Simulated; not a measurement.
# The cost of calculations on AsH2Se

AsH2Se has 4 atoms, and is taken here as neutral and with spin multiplicity 4, which need not be its ground state. A run at the CCSDT(Q)/cc-pVDZ level (64 basis functions) finished in 1.9 min, on 1 thread of an Arm Neoverse V2. Every run below took under five minutes.

Neighbour distances: As–H 1.52 to 1.55 Å. No bond of normal length joins AsH2 and Se, which come within 5.78 Å. The geometry need not be a minimum. Single points, run with an electronic-structure code. Settings: cc-pVDZ (64 functions). Each one ran with 1 thread of an Arm Neoverse V2.

| Method | Energy (hartree) | Correlation energy (hartree) | Wall time | Notes |
| --- | --- | --- | --- | --- |
| PBE | −4637.75889 | – | 14 s | unrestricted |
| r²SCAN | −4638.44101 | – | 94 s | unrestricted |
| HF | −4635.10764 | – | 7.5 s | unrestricted |
| B3LYP | −4638.54885 | – | 26 s | unrestricted |
| HSE06 | −4637.91378 | – | 22 s | unrestricted |
| ωB97M-V | −4638.20139 | – | 54 s | unrestricted |
| B2PLYP | −4637.62060 | – | 21 s | 28 frozen orbitals; unrestricted |
| MP2 | −4635.27790 | −0.17791 | 16 s | 28 frozen orbitals; restricted open-shell |
| RPA@PBE | −4635.43176 | −0.34922 | 24 s | 28 frozen orbitals; unrestricted |
| SC-NEVPT2(5,5) | −4635.28077 | – | 17 s | frozen core; restricted open-shell |
| CCSD(T) | −4635.32078 | −0.21315 | 41 s | 28 frozen orbitals; unrestricted |
| CCSDT(Q) | −4635.32169 | −0.21405 | 1.9 min | 28 frozen orbitals; unrestricted |

No ratio to PBE is drawn for the higher levels, because of different settings or searches for a lower state. CCSDT(Q) lies 0.91 millihartree below CCSD(T).

The CCSDT(Q) run was launched with `dft run in.yaml --threads 1 --pin off --events-out ev --progress --plain --max-ram 2393MiB`.

Times are wall-clock times, each measured once on a host shared with other jobs, which makes it rough. The times of the program are those of a development build of December 2026. Unless noted, its times include a search for a lower state from other starts. The results hold for the settings shown, and need not be converged.
